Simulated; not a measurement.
# Timings for Si2NHCl: PBE0, CCSD(T) and more

Si2NHCl (SMILES Cl[Si]1=[Si-]N1) has 5 atoms, and is taken here with a charge of −1 and with spin multiplicity 1. A run at the CCSD(T)/def2-SVPD level (103 basis functions) needed 19 s, on 1 thread of an Arm Neoverse N1. Every run below took under a minute.

Neighbour distances: Si–Cl 2.39 Å, Si–Si 2.42 Å, Si–N 1.73 to 1.83 Å, N–H 1.02 Å. Single points, run with an electronic-structure code. Each run used 1 thread of an Arm Neoverse N1.
- PBE0 (def2-TZVPD, 178 functions; also forces): 18 s; energy −1094.21430 hartree, HOMO–LUMO gap 3.06 eV
- MP2 (def2-TZVPPD, 201 functions; 16 frozen orbitals): 14 s; energy −1093.11698 hartree, correlation energy −0.62395 hartree
- CCSD(T) (def2-SVPD, 103 functions; 16 frozen orbitals): 19 s; energy −1092.65268 hartree, correlation energy −0.57095 hartree

No ratio to PBE0/def2-TZVPD is drawn for MP2/def2-TZVPPD or CCSD(T)/def2-SVPD, since the runs differ in settings.

The CCSD(T)/def2-SVPD run was launched with `dft run input.yaml --threads 1 --pin off --max-ram 2610MiB --events-out events.jsonl --progress --plain --runs-dir runs`.

Each time is the wall time of a single run on a host shared with other jobs, which makes it rough. The program was a development build of December 2026, and later builds may differ in speed. Unless noted, its times include a search for a lower state from other starts. Results belong to these settings; their convergence is not shown here.
